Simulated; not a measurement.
How long does PBE0 take for BSiH5ClF?

BSiH5ClF has 9 atoms, and is taken here as neutral and with spin multiplicity 1. A geometry optimisation at the PBE0/def2-SVP level (89 basis functions) needed 52 s, on 2 threads of an Arm Neoverse V1. Every run below took under a minute.

Neighbour distances at the start include: B–Cl 1.76 Å, B–Si 1.97 Å, Si–H 1.50 to 1.51 Å, F–H 0.93 Å. No bond of normal length joins BSiH4Cl and HF, which come within 2.01 Å. Geometry optimisation, run with an electronic-structure code. Settings: def2-SVP (89 functions). PBE0 took 52 s on 2 threads of an Arm Neoverse V1. Result: energy −876.65318 hartree, dipole 1.51 D.

Neighbour distances at the start include: B–Cl 1.77 Å, B–Si 1.98 Å, Si–H 1.50 to 1.52 Å, F–H 0.94 Å. No bond of normal length joins BSiH4Cl and HF, which come within 2.09 Å. Geometry optimisation, run with an electronic-structure code. Settings: 6-31G* (78 functions). PBE took 43 s on 1 thread of an Intel Xeon Platinum 8259CL (Cascade Lake). Result: energy −876.85931 hartree, dipole 1.86 D.

The PBE0/def2-SVP run was launched with:
    dft run input.yaml --threads 2 --pin off --max-ram 3072MiB --backend cpu --events-out ev --progress --plain --runs-dir out

Times are wall-clock times, each measured once on a shared host, where other jobs can slow it. The program was a development build of December 2026, and later builds may differ in speed. Unless noted, its times include a search for a lower state from other starts. Results belong to these settings; their convergence is not shown here.
